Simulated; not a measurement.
# The cost of calculations on C9H8O6W

C9H8O6W has 24 atoms, and is taken here as neutral and with spin multiplicity 1. A run at the MP2/def2-SVP level (282 basis functions) finished in 8.5 s, on 4 threads of an Intel Xeon 6975P-C (Granite Rapids), building on an earlier run.

Neighbour distances include: W–O 2.28 Å, W–C 1.98 to 2.06 Å, C–O 1.15 to 1.45 Å, C–C 1.52 to 1.53 Å. Single points, run with an electronic-structure code. Settings: no search from other starts; core potential; started from an earlier run. Each one ran with 4 threads of an Intel Xeon 6975P-C (Granite Rapids).
- PBE-D4 (def2-TZVP, 553 functions; also forces): 9.5 s; energy −865.86590 hartree, HOMO–LUMO gap 2.38 eV, dipole 7.46 D
- r²SCAN-D4 (def2-TZVP, 553 functions): 12 s; energy −866.31870 hartree, HOMO–LUMO gap 2.61 eV
- PBE0-D4 (def2-TZVP, 553 functions): 22 s; energy −865.78853 hartree, HOMO–LUMO gap 3.99 eV
- MP2 (def2-SVP, 282 functions; 15 frozen orbitals): 8.5 s; energy −863.17171 hartree, correlation energy −2.68710 hartree

No ratio to PBE-D4/def2-TZVP is drawn for r²SCAN-D4/def2-TZVP, PBE0-D4/def2-TZVP or MP2/def2-SVP, since the runs differ in settings.

The MP2/def2-SVP run was launched with `dft run in.yaml --threads 4 --pin off --events-out ev --progress --plain --max-ram 6963MiB`.

Each time is the wall time of a single run on a shared host, where other jobs can slow it. The program was a development build of December 2026, and later builds may differ in speed. The results hold for the settings shown, and need not be converged.
